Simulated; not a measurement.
# The cost of calculations on CH5AlTe

CH5AlTe (SMILES [CH3][AlH][TeH]) has 8 atoms, and is taken here as neutral and with spin multiplicity 1. A run at the CCSD(T)/def2-TZVPP level (193 basis functions) needed 86 s, on 2 threads of an Arm Neoverse V2. Every run below took under five minutes.

Neighbour distances include: Al–Te 2.53 Å, Al–C 1.95 Å, Te–H 1.66 Å, Al–H 1.58 Å. Single points, computed with an electronic-structure code. Settings: core potential. Each run used 2 threads of an Arm Neoverse V2.

| Method | Basis | Energy (hartree) | Correlation energy (hartree) | HOMO–LUMO gap (eV) | Dipole (D) | Wall time | Notes |
| --- | --- | --- | --- | --- | --- | --- | --- |
| LDA | def2-TZVPP (193 functions) | −549.77471 | – | 3.72 | – | 1.4 s |  |
| revPBE-D4 | def2-TZVPP (193 functions) | −551.61786 | – | 3.86 | – | 2.2 s |  |
| B97M-V | def2-TZVPP (193 functions) | −551.55945 | – | 4.20 | – | 11 s |  |
| r²SCAN-D4 | def2-TZVPP (193 functions) | −551.67667 | – | 4.33 | 1.05 | 5.5 s | also forces |
| HSE06-D4 | def2-TZVPP (193 functions) | −551.46195 | – | 4.74 | – | 3.3 s |  |
| PBE0-D4 | def2-TZVPP (193 functions) | −551.47293 | – | 5.50 | – | 3.1 s |  |
| r²SCAN0-D4 | def2-TZVPP (193 functions) | −551.64246 | – | 5.82 | – | 6.0 s |  |
| B2PLYP | def2-TZVPP (193 functions) | −551.28834 | – | – | – | 6.0 s | 10 frozen orbitals |
| MP2 | def2-QZVPP (359 functions) | −550.67539 | −0.90507 | – | – | 17 s | 10 frozen orbitals |
| RPA@PBE | def2-TZVPP (193 functions) | −550.80363 | −1.08071 | – | – | 6.0 s | 10 frozen orbitals |
| CCSD(T) | def2-TZVPP (193 functions) | −550.51617 | −0.75643 | – | – | 86 s | 10 frozen orbitals |

On like hardware and at like settings, B2PLYP/def2-TZVPP took about 4.5 times as long as LDA/def2-TZVPP, RPA@PBE/def2-TZVPP about 4.5 times and CCSD(T)/def2-TZVPP about 64 times. No ratio to LDA/def2-TZVPP is drawn for r²SCAN-D4/def2-TZVPP or MP2/def2-QZVPP, since the runs differ in settings.

The CCSD(T)/def2-TZVPP run was launched with `dft run in.yaml --threads 2 --pin off --events-out ev --progress --plain --max-ram 4352MiB`.

Each time is the wall time of a single run on a host shared with other jobs, which makes it rough. The times of the program are those of a development build of December 2026. Unless noted, its times include a search for a lower state from other starts. Results belong to these settings; their convergence is not shown here.
